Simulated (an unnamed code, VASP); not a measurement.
# LiSn32C32 at 2 levels of theory: results, times and hardware

The system is a supercell of composition LiSn32C32 with a charge of +1 per cell. A run at the HSE06 level (65 atoms, 1×1×1 shifted k mesh) finished in 29 s in the unnamed code, on one NVIDIA GB300 GPU and 8 threads of an Arm Neoverse V2.

Cell: 65 atoms, edges of 10.068 Å, angles of 90°, 15.70 Å³ per atom. Single point with forces, populations and analysis of states, computed with the unnamed code. Settings: plane waves to 420 eV with PAW; a 1×1×1 shifted k mesh; no spin polarisation; symmetry off. HSE06 took 29 s on one NVIDIA GB300 GPU and 8 threads of an Arm Neoverse V2. Result: gap 2.89 eV, largest force 0.042 eV/Å.

The cell is the same as above. Single point with forces, stress and fields on a grid, run with VASP 6.6.1. Settings: plane waves to 650 eV with PAW (C, Li_sv, Sn_d); a 1×1×1 shifted k mesh; no spin polarisation; symmetry off. PBEsol result: largest force 0.019 eV/Å.

The HSE06 run was launched with `dft run in.yaml --threads 8 --pin off --max-ram 118750MiB --runs-dir r --events-out ev --progress --plain --backend cuda --devices 0,`.

Each time is the wall time of a single run on a host shared with other jobs, which makes it rough. Other jobs may have used the GPU too. The times of the unnamed code are those of a development build of December 2026. Gaps lie between the cell's highest filled and lowest empty level on the k mesh. The results hold for the settings shown, and need not be converged.
